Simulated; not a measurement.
# Timings for CH8BGeInSe: LDA, CCSD(T) and more

CH8BGeInSe has 13 atoms, and is taken here as neutral and with spin multiplicity 1. A run at the CCSD(T)/def2-TZVPP level (320 basis functions) took 21 s, on one NVIDIA H100 GPU and 2 threads of an AMD EPYC 7R13 (Zen 3). Every run below took under a minute.

Neighbour distances include: In–Se 2.97 Å, Ge–Se 2.42 Å, In–B 2.26 Å, C–Se 1.96 Å. Single points, run with an electronic-structure code. Settings: core potential. Hardware for each run: one NVIDIA H100 GPU and 2 threads of an AMD EPYC 7R13 (Zen 3).

| Method | Basis | Energy (hartree) | Correlation energy (hartree) | HOMO–LUMO gap (eV) | Dipole (D) | Wall time | Notes |
| --- | --- | --- | --- | --- | --- | --- | --- |
| LDA | def2-TZVPP (320 functions) | −4728.84367 | – | 1.99 | – | 6.5 s |  |
| BLYP-D4 | def2-TZVPP (320 functions) | −4736.46625 | – | 2.15 | – | 7.5 s |  |
| B97M-V | def2-TZVPP (320 functions) | −4735.64347 | – | 2.54 | – | 8.0 s |  |
| r²SCAN-D4 | def2-TZVPP (320 functions) | −4736.45866 | – | 2.55 | 2.60 | 7.0 s | also forces |
| BHLYP-D4 | def2-TZVPP (320 functions) | −4736.31018 | – | 5.98 | – | 6.5 s |  |
| HSE06-D4 | def2-TZVPP (320 functions) | −4735.82053 | – | 3.24 | – | 4.9 s |  |
| PBE0-D4 | def2-TZVPP (320 functions) | −4735.82411 | – | 4.00 | – | 10 s |  |
| B2PLYP | def2-TZVPP (320 functions) | −4735.40978 | – | – | – | 5.5 s | 24 frozen orbitals |
| MP2 | def2-QZVPP (614 functions) | −4733.59340 | −1.88601 | – | – | 11 s | 24 frozen orbitals |
| RPA@PBE | def2-TZVPP (320 functions) | −4733.29485 | −1.77460 | – | – | 8.0 s | 24 frozen orbitals |
| CCSD(T) | def2-TZVPP (320 functions) | −4732.80973 | −1.19546 | – | – | 21 s | 24 frozen orbitals |

No ratio to LDA/def2-TZVPP is drawn for the higher levels, because of different settings or a GPU on a shared host.

The CCSD(T)/def2-TZVPP run was launched with `dft run in.yaml --threads 2 --pin off --events-out ev --progress --plain --max-ram 32768MiB --backend cuda --devices 0, --max-vram 18GiB`.

Times are wall-clock times, each measured once on a host shared with other jobs, which makes it rough. Other jobs may have used the GPU too. The times of the program are those of a development build of December 2026. Unless noted, its times include a search for a lower state from other starts. The results hold for the settings shown, and need not be converged.
